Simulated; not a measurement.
Timings for BSiH4Se: HF and r²SCAN

BSiH4Se has 7 atoms, and is taken here with a charge of +1 and with spin multiplicity 1. A run at the r²SCAN-D4/def2-SVP level (84 basis functions) took 0.96 s, on 1 thread of an Intel Xeon 6975P-C (Granite Rapids). Every run below took under ten seconds.

Neighbour distances: Si–Se 2.08 Å, B–Si 1.96 Å, B–H 1.20 to 1.26 Å. Single points, run with an electronic-structure code. Each run used 1 thread of an Intel Xeon 6975P-C (Granite Rapids).

Method     Basis                    Energy (hartree)  Wall time  Notes
r²SCAN-D4  def2-SVP (84 functions)  −2717.50370       0.96 s     no search from other starts
HF         STO-3G (36 functions)    −2685.52822       0.16 s

No ratio is drawn from the two times, since the runs differ in settings.

The r²SCAN-D4/def2-SVP run was launched with:
    dft run input.yaml --threads 1 --pin off --max-ram 2610MiB --events-out events.jsonl --progress --plain --runs-dir runs

Times are wall-clock times, each measured once on a host shared with other jobs, which makes it rough. The times of the program are those of a development build of December 2026. Unless noted, its times include a search for a lower state from other starts. The results hold for the settings shown, and need not be converged.
